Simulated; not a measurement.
# The cost of calculations on CH4NZn

CH4NZn (SMILES [CH]=[NH+][ZnH2-]) has 7 atoms, and is taken here as neutral and with spin multiplicity 2. A run at the r²SCAN-D4/def2-SVP level (79 basis functions) finished in 4.8 s, on 1 thread of an Arm Neoverse V1. Every run below took under ten seconds.

Neighbour distances include: Zn–N 2.27 Å, C–N 1.23 Å, Zn–H 1.50 to 1.51 Å, N–H 1.02 Å. Single points, run with an electronic-structure code. Settings: unrestricted. Each one ran with 1 thread of an Arm Neoverse V1.

| Method | Basis | Energy (hartree) | Wall time | Notes |
| --- | --- | --- | --- | --- |
| r²SCAN-D4 | def2-SVP (79 functions) | −1874.13675 | 4.8 s | no search from other starts |
| HF | STO-3G (32 functions) | −1850.74382 | 3.6 s |  |

No cost ratio is given, since the runs differ in settings. ⟨S²⟩ of the unrestricted determinant reaches 1.84, against 0.75 for a pure spin state.

The r²SCAN-D4/def2-SVP run was launched with `dft run input.yaml --threads 1 --pin off --max-ram 2610MiB --events-out events.jsonl --progress --plain --runs-dir runs`.

Each time is the wall time of a single run on a shared host, where other jobs can slow it. The program was a development build of December 2026, and later builds may differ in speed. Unless noted, its times include a search for a lower state from other starts. Results belong to these settings; their convergence is not shown here.
